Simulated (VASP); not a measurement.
What PBEsol and r²SCAN cost for V2H

The system is a crystal of composition V2H. A relaxation of cell and atoms at the r²SCAN level (12 atoms, 8×8×8 k mesh) needed 69 min in VASP, with 1 MPI rank on an Intel Xeon (Emerald Rapids).

Starting cell: 12 atoms, space group I4_1/amd, edges of 5.315 Å, angles of 113.2°, 113.2° and 102.2°, 9.52 Å³ per atom. Relaxations of cell and atoms, run with VASP 6.6.1. Settings: no spin polarisation.

Method  Basis                  k mesh  Relaxed volume (Å³/atom)  Gap (eV)  Wall time  Hardware
PBEsol  PAW (H, V_sv), 600 eV  9×9×9   9.32                      none      6.8 min    4 MPI ranks, Intel Xeon 6975P-C (Granite Rapids)
r²SCAN  PAW (H, V_sv), 550 eV  8×8×8   9.53                      none      69 min     1 MPI rank, Intel Xeon (Emerald Rapids)

No cost ratio is given, since the runs differ in hardware and settings. The time of r²SCAN includes a first relaxation with PBE, which took 19 min. A busy host probably lengthened the run of PBEsol.

Each step of the r²SCAN run was launched with:
    mpirun -np 1 vasp_std > vasp.out

Times are wall-clock times, each measured once on a host shared with other jobs, which makes it rough. Results belong to these settings; their convergence is not shown here.
